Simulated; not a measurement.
# Ge2Se3: results and run times by method

Ge2Se3 has 5 atoms, and is taken here as neutral and with spin multiplicity 3, which need not be its ground state. A run at the PBE0-D4/def2-TZVPD level (279 basis functions) took 37 s, on 4 threads of an Arm Neoverse V2.

Neighbour distances: Ge–Se 2.48 Å, Ge–Ge 2.69 Å. Single points, computed with an electronic-structure code. Settings: def2-TZVPD (279 functions); unrestricted; no search from other starts. Each run used 4 threads of an Arm Neoverse V2.

| Method | Energy (hartree) | Wall time | Notes |
| --- | --- | --- | --- |
| PBE-D4 | −11357.13093 | 15 s | started from an earlier run |
| r²SCAN-D4 | −11358.76043 | 33 s | started from an earlier run |
| PBE0-D4 | −11357.43947 | 37 s |  |

No ratio to PBE-D4 is drawn for r²SCAN-D4 or PBE0-D4, because of different settings or a start from an earlier run.

The PBE0-D4 run was launched with `dft run in.yaml --threads 4 --pin off --events-out ev --progress --plain --max-ram 4787MiB`.

Times are wall-clock times, each measured once on a host shared with other jobs, which makes it rough. The program was a development build of December 2026, and later builds may differ in speed. Results belong to these settings; their convergence is not shown here.
